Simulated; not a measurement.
# How long does PBE0 take for C12H8S5?

C12H8S5 has 25 atoms, and is taken here with a charge of −1 and with spin multiplicity 2. A run at the PBE0-D4/def2-TZVP level (605 basis functions) finished in 11 s, on one NVIDIA H100 GPU and 2 threads of an AMD EPYC 7R13 (Zen 3).

Neighbour distances: C–S 1.74 to 1.76 Å, C–C 1.39 to 1.44 Å, S–H 1.36 Å, C–H 1.10 Å. Single points, run with an electronic-structure code. Settings: def2-TZVP (605 functions); unrestricted; no search from other starts; density fitting. Each one ran with one NVIDIA H100 GPU and 2 threads of an AMD EPYC 7R13 (Zen 3).

| Method | Energy (hartree) | Wall time | Notes |
| --- | --- | --- | --- |
| PBE-D4 | −2451.91692 | 13 s | started from an earlier run |
| PBE0-D4 | −2452.08881 | 11 s |  |
| ωB97X-V | −2452.84378 | 17 s | started from an earlier run |

No ratio to PBE-D4 is drawn for PBE0-D4 or ωB97X-V, because of different settings or a start from an earlier run. The highest filled level lies above zero in at least one run, where the extra charge is then held only by the finite basis.

The PBE0-D4 run was launched with `dft run in.yaml --threads 2 --pin off --events-out ev --progress --plain --max-ram 32768MiB --backend cuda --devices 0, --max-vram 18GiB`.

Each time is the wall time of a single run on a shared host, where other jobs can slow it. Other jobs may have used the GPU too. The times of the program are those of a development build of December 2026. The results hold for the settings shown, and need not be converged.
